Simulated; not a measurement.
# Timings for Si4H7: r²SCAN, CCSD(T) and more

Si4H7 (SMILES [SiH2]=[Si]([SiH2+])[SiH3]) has 11 atoms, and is taken here with a charge of +1 and with spin multiplicity 1. A run at the CCSD(T)/def2-SVP level (107 basis functions) needed 4.2 s, on 2 threads of an Intel Xeon Platinum 8375C (Ice Lake). Every run below took under ten seconds.

Neighbour distances: Si–Si 2.21 to 2.36 Å, Si–H 1.48 Å. Single points, run with an electronic-structure code. Hardware for each run: 2 threads of an Intel Xeon Platinum 8375C (Ice Lake).

| Method | Basis | Energy (hartree) | Correlation energy (hartree) | HOMO–LUMO gap (eV) | Wall time | Notes |
| --- | --- | --- | --- | --- | --- | --- |
| PBE0 | def2-TZVPD (235 functions) | −1161.38445 | – | 3.24 | 7.2 s | also forces |
| MP2 | def2-TZVPP (266 functions) | −1159.98554 | −0.46026 | – | 6.0 s | 20 frozen orbitals |
| CCSD(T) | def2-SVP (107 functions) | −1159.57764 | −0.46015 | – | 4.2 s | 20 frozen orbitals |

No ratio to PBE0/def2-TZVPD is drawn for MP2/def2-TZVPP or CCSD(T)/def2-SVP, since the runs differ in settings.

Another geometry was used too. Neighbour distances: Si–Si 2.30 to 2.42 Å, Si–H 1.46 to 1.47 Å. Single point, run with an electronic-structure code. Settings: def2-SVP (107 functions); no search from other starts. r²SCAN-D4 took 1.6 s on 2 threads of an Intel Xeon Platinum 8375C (Ice Lake). Result: energy −1161.33383 hartree, HOMO–LUMO gap 1.91 eV.

The CCSD(T)/def2-SVP run was launched with `dft run input.yaml --threads 2 --pin off --max-ram 4350MiB --events-out events.jsonl --progress --plain --runs-dir runs`.

Times are wall-clock times, each measured once on a shared host, where other jobs can slow it. The program was a development build of December 2026, and later builds may differ in speed. Unless noted, its times include a search for a lower state from other starts. The results hold for the settings shown, and need not be converged.
